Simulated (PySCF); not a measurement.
What KT2 and PBE0 cost for C6H2F4

C6H2F4 (SMILES C#CC#CC(F)C(F)(F)F) has 12 atoms, and is taken here as neutral and with spin multiplicity 1. An NMR calculation at the PBE0/pcSseg-1 level (180 basis functions) finished in 18 s in PySCF, on 1 thread of an Arm Neoverse V2.

Neighbour distances: C–F 1.33 to 1.37 Å, C–C 1.20 to 1.54 Å, C–H 1.05 to 1.10 Å. NMR calculations, computed with PySCF 2.14.0 (with in-house routines). Settings: density fitting. Each one ran with 1 thread of an Arm Neoverse V2.

Method  Basis                     Mean C shielding (ppm)  Mean H shielding (ppm)  HOMO–LUMO gap (eV)  Wall time  Notes
KT2     IGLO-II (232 functions)   111.2                   28.19                   4.33                23 s       continuum solvent, chloroform
PBE0    pcSseg-1 (180 functions)  100.0                   28.11                   6.39                18 s       also field gradients

No ratio is drawn from the two times, since the runs differ in settings.

Times are wall-clock times, each measured once on a host shared with other jobs, which makes it rough. The results hold for the settings shown, and need not be converged.
